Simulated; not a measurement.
# How long does CCSD(T) take for CH5B2N?

CH5B2N (SMILES BB1CN1) has 9 atoms, and is taken here as neutral and with spin multiplicity 3, which need not be its ground state. A run at the CCSD(T)/cc-pVDZ level (81 basis functions) finished in 73 s, on 1 thread of an Arm Neoverse V1. Every run below took under five minutes.

Neighbour distances include: C–N 1.44 Å, B–N 1.36 Å, B–C 1.59 Å, B–B 1.63 Å. Single points, run with an electronic-structure code. Settings: cc-pVDZ (81 functions); unrestricted. Each run used 1 thread of an Arm Neoverse V1.

| Method | Energy (hartree) | Correlation energy (hartree) | Wall time | Notes |
| --- | --- | --- | --- | --- |
| BLYP | −145.29036 | – | 12 s |  |
| PBE | −145.16057 | – | 13 s |  |
| r²SCAN | −145.28072 | – | 23 s |  |
| HF | −144.39678 | – | 5.7 s |  |
| B3LYP | −145.36945 | – | 18 s |  |
| HSE06 | −145.17099 | – | 16 s |  |
| PBE0 | −145.17977 | – | 17 s |  |
| B2PLYP | −145.18577 | – | 17 s | 4 frozen orbitals |
| MP2 | −144.84512 | −0.44834 | 6.3 s | 4 frozen orbitals |
| RPA@PBE | −145.14824 | −0.79420 | 24 s | 4 frozen orbitals |
| CCSD(T) | −144.91335 | −0.51657 | 73 s | 4 frozen orbitals |

No ratio to PBE is drawn for the higher levels, because of different settings or searches for a lower state. MP2 gives 87 % of the correlation energy of CCSD(T).

The CCSD(T) run was launched with `dft run input.yaml --threads 1 --pin off --max-ram 2610MiB --events-out events.jsonl --progress --plain --runs-dir runs`.

Each time is the wall time of a single run on a host shared with other jobs, which makes it rough. The times of the program are those of a development build of December 2026. Unless noted, its times include a search for a lower state from other starts. Results belong to these settings; their convergence is not shown here.
